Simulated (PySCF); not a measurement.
# How long does PBE0 take for C6H11N?

C6H11N (SMILES CCC(C)CC#N) has 18 atoms, and is taken here as neutral and with spin multiplicity 1. An NMR calculation at the PBE0/aug-cc-pVDZ level (260 basis functions) took 40 s in PySCF, on 1 thread of an Arm Neoverse V2.

Neighbour distances: C–N 1.14 Å, C–C 1.44 to 1.54 Å, C–H 1.09 to 1.10 Å. NMR calculations, computed with PySCF 2.14.0 (with in-house routines). Settings: density fitting. Hardware for each run: 1 thread of an Arm Neoverse V2.

| Method | Basis | Mean C shielding (ppm) | Mean H shielding (ppm) | HOMO–LUMO gap (eV) | Wall time | Notes |
| --- | --- | --- | --- | --- | --- | --- |
| PBE | 6-31++G** (192 functions) | 155.5 | 30.23 | 6.90 | 32 s |  |
| PBE0 | aug-cc-pVDZ (260 functions) | 157.6 | 30.30 | 8.77 | 40 s | also field gradients |

No cost ratio is given, since the runs differ in settings.

Times are wall-clock times, each measured once on a host shared with other jobs, which makes it rough. The results hold for the settings shown, and need not be converged.
